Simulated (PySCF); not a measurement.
# Timings for C10H24Si: ωB97X-D and PBE0

C10H24Si (SMILES CCCC[Si](C)(C)CCCC) has 35 atoms, and is taken here as neutral and with spin multiplicity 1. An NMR calculation at the PBE0/pcSseg-1 level (314 basis functions) took 56 s in PySCF, on 2 threads of an Intel Xeon 6975P-C (Granite Rapids).

Neighbour distances: Si–C 1.89 Å, C–C 1.52 to 1.53 Å, C–H 1.10 to 1.11 Å. NMR calculations, run with PySCF 2.14.0 (with in-house routines). Settings: pcSseg-1 (314 functions); density fitting. Each run used 2 threads of an Intel Xeon 6975P-C (Granite Rapids).

| Method | Mean C shielding (ppm) | Mean H shielding (ppm) | HOMO–LUMO gap (eV) | Wall time | Notes |
| --- | --- | --- | --- | --- | --- |
| PBE0 | 168.9 | 30.58 | 8.76 | 56 s | also fields on a grid |
| ωB97X-D | 169.3 | 30.71 | 12.38 | 56 s |  |

No ratio is drawn from the two times, since the runs differ in settings.

Each time is the wall time of a single run on a host shared with other jobs, which makes it rough. The results hold for the settings shown, and need not be converged.
